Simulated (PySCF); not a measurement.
# C9H10O at 2 levels of theory: results, times and hardware

C9H10O (SMILES COC=Cc1ccccc1) has 20 atoms, and is taken here as neutral and with spin multiplicity 1. An NMR calculation at the B3LYP/pcSseg-1 level (220 basis functions) needed 69 s in PySCF, on 1 thread of an Arm Neoverse N1. Every run below took under five minutes.

Neighbour distances: C–O 1.34 to 1.40 Å, C–C 1.35 to 1.46 Å, C–H 1.09 to 1.10 Å. NMR calculations, computed with PySCF 2.14.0 (with in-house routines). Settings: pcSseg-1 (220 functions); density fitting. Each run used 1 thread of an Arm Neoverse N1.
- B3LYP: 69 s; mean C shielding 55.0 ppm, mean H shielding 25.48 ppm, HOMO–LUMO gap 4.88 eV
- PBE0 (also field gradients and fields on a grid): 85 s; mean C shielding 60.8 ppm, mean H shielding 25.28 ppm, HOMO–LUMO gap 5.26 eV

No cost ratio is given, since the runs differ in settings.

Times are wall-clock times, each measured once on a host shared with other jobs, which makes it rough. The results hold for the settings shown, and need not be converged.
